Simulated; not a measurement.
# How long does MP2 take for CBrClF2?

CBrClF2 (SMILES F[C-](F)[Cl+]Br) has 5 atoms, and is taken here as neutral and with spin multiplicity 1. A run at the MP2/def2-TZVPP level (183 basis functions) needed 15 s, on 1 thread of an Intel Xeon Platinum 8488C (Sapphire Rapids). Every run below took under a minute.

Neighbour distances: Br–Cl 2.61 Å, C–Cl 1.70 Å, C–F 1.30 Å. Single points, run with an electronic-structure code. Each run used 1 thread of an Intel Xeon Platinum 8488C (Sapphire Rapids).

| Method | Basis | Energy (hartree) | Correlation energy (hartree) | HOMO–LUMO gap (eV) | Dipole (D) | Wall time | Notes |
| --- | --- | --- | --- | --- | --- | --- | --- |
| PBE0 | def2-TZVPD (220 functions) | −3271.48362 | – | 3.01 | 5.19 | 11 s | also forces |
| MP2 | def2-TZVPP (183 functions) | −3269.77299 | −1.15071 | – | – | 15 s | 17 frozen orbitals |

No ratio is drawn from the two times, since the runs differ in settings.

Another geometry was used too. Neighbour distances: Br–Cl 2.53 Å, C–Cl 1.65 Å, C–F 1.33 Å. Single point, computed with an electronic-structure code. Settings: def2-SVP (92 functions); no search from other starts. r²SCAN-D4 took 1.6 s on 1 thread of an Intel Xeon Platinum 8488C (Sapphire Rapids). Result: energy −3271.26421 hartree.

The MP2/def2-TZVPP run was launched with `dft run input.yaml --threads 1 --pin off --max-ram 2610MiB --events-out events.jsonl --progress --plain --runs-dir runs`.

Each time is the wall time of a single run on a host shared with other jobs, which makes it rough. The times of the program are those of a development build of December 2026. Unless noted, its times include a search for a lower state from other starts. The results hold for the settings shown, and need not be converged.
